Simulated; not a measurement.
# What PBE and PBE0 cost for ReNH2O3

ReNH2O3 has 7 atoms, and is taken here with a charge of +1 and with spin multiplicity 2. A run at the PBE0-D4/def2-TZVP level (176 basis functions) needed 8.0 s, on 4 threads of an Arm Neoverse V2, building on an earlier run. Every run below took under a minute.

Neighbour distances: Re–O 1.71 Å, Re–N 1.92 Å, N–H 1.02 Å. Single points, computed with an electronic-structure code. Settings: def2-TZVP (176 functions); unrestricted; no search from other starts; core potential; started from an earlier run. Each one ran with 4 threads of an Arm Neoverse V2.
- PBE-D4: 6.0 s; energy −359.58817 hartree
- r²SCAN-D4: 13 s; energy −359.71537 hartree
- PBE0-D4: 8.0 s; energy −359.46327 hartree

No ratio to PBE-D4 is drawn for r²SCAN-D4 or PBE0-D4, because of a start from an earlier run.

The PBE0-D4 run was launched with `dft run in.yaml --threads 4 --pin off --events-out ev --progress --plain --max-ram 3916MiB`.

Times are wall-clock times, each measured once on a host shared with other jobs, which makes it rough. The program was a development build of December 2026, and later builds may differ in speed. The results hold for the settings shown, and need not be converged.
